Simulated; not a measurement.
# The cost of calculations on Cu5

Cu5 has 5 atoms, and is taken here as neutral and with spin multiplicity 2. A run at the PBE0-D4/def2-TZVP level (225 basis functions) took 19 s, on 4 threads of an Arm Neoverse V2. Every run below took under a minute.

Neighbour distances: Cu–Cu 2.28 to 2.36 Å. Single points, computed with an electronic-structure code. Settings: def2-TZVP (225 functions); unrestricted; no search from other starts. Each one ran with 4 threads of an Arm Neoverse V2.

| Method | Energy (hartree) | Wall time | Notes |
| --- | --- | --- | --- |
| PBE-D4 | −8201.49025 | 7.0 s | started from an earlier run |
| r²SCAN-D4 | −8202.60868 | 47 s | started from an earlier run |
| PBE0-D4 | −8201.43863 | 19 s |  |

No ratio to PBE-D4 is drawn for r²SCAN-D4 or PBE0-D4, because of different settings or a start from an earlier run.

The PBE0-D4 run was launched with `dft run in.yaml --threads 4 --pin off --events-out ev --progress --plain --max-ram 8704MiB`.

Times are wall-clock times, each measured once on a host shared with other jobs, which makes it rough. The program was a development build of December 2026, and later builds may differ in speed. The results hold for the settings shown, and need not be converged.
